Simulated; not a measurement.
# How long does CCSD(T) take for ZnAlSiH5?

ZnAlSiH5 (SMILES [AlH2][SiH2][ZnH]) has 8 atoms, and is taken here as neutral and with spin multiplicity 1. A run at the CCSD(T)/def2-TZVPP level (218 basis functions) finished in 41 s, on 4 threads of a virtual AMD Turin.

Neighbour distances include: Zn–Si 2.38 Å, Al–Si 2.43 Å, Zn–H 1.56 Å, Si–H 1.50 Å. Single points, run with an electronic-structure code. Each run used 4 threads of a virtual AMD Turin.

| Method | Basis | Energy (hartree) | Correlation energy (hartree) | HOMO–LUMO gap (eV) | Dipole (D) | Wall time | Notes |
| --- | --- | --- | --- | --- | --- | --- | --- |
| LDA | def2-TZVPP (218 functions) | −2309.14775 | – | 3.08 | – | 1.6 s |  |
| BLYP-D4 | def2-TZVPP (218 functions) | −2314.39410 | – | 3.16 | – | 2.2 s |  |
| B97M-V | def2-TZVPP (218 functions) | −2313.82661 | – | 3.51 | – | 6.5 s |  |
| r²SCAN-D4 | def2-TZVPP (218 functions) | −2314.23373 | – | 3.63 | 0.25 | 3.5 s | also forces |
| HSE06-D4 | def2-TZVPP (218 functions) | −2313.80352 | – | 4.10 | – | 3.3 s |  |
| PBE0-D4 | def2-TZVPP (218 functions) | −2313.81889 | – | 4.85 | – | 2.7 s |  |
| r²SCANh-D4 | def2-TZVPP (218 functions) | −2314.21436 | – | 4.22 | – | 4.2 s |  |
| B2PLYP | def2-TZVPP (218 functions) | −2313.77679 | – | – | – | 5.5 s | 19 frozen orbitals |
| MP2 | def2-QZVPP (390 functions) | −2312.37474 | −0.77313 | – | – | 14 s | 19 frozen orbitals |
| RPA@PBE | def2-TZVPP (218 functions) | −2312.57384 | −1.09877 | – | – | 3.9 s | 19 frozen orbitals |
| CCSD(T) | def2-TZVPP (218 functions) | −2312.28756 | −0.74282 | – | – | 41 s | 19 frozen orbitals |

With matching settings and hardware, B2PLYP/def2-TZVPP took about 3.5 times as long as LDA/def2-TZVPP, RPA@PBE/def2-TZVPP about 2.5 times and CCSD(T)/def2-TZVPP about 26 times. No ratio to LDA/def2-TZVPP is drawn for r²SCAN-D4/def2-TZVPP or MP2/def2-QZVPP, since the runs differ in settings.

Each time is the wall time of a single run on a host shared with other jobs, which makes it rough. The program was a development build of December 2026, and later builds may differ in speed. Unless noted, its times include a search for a lower state from other starts. Results belong to these settings; their convergence is not shown here.
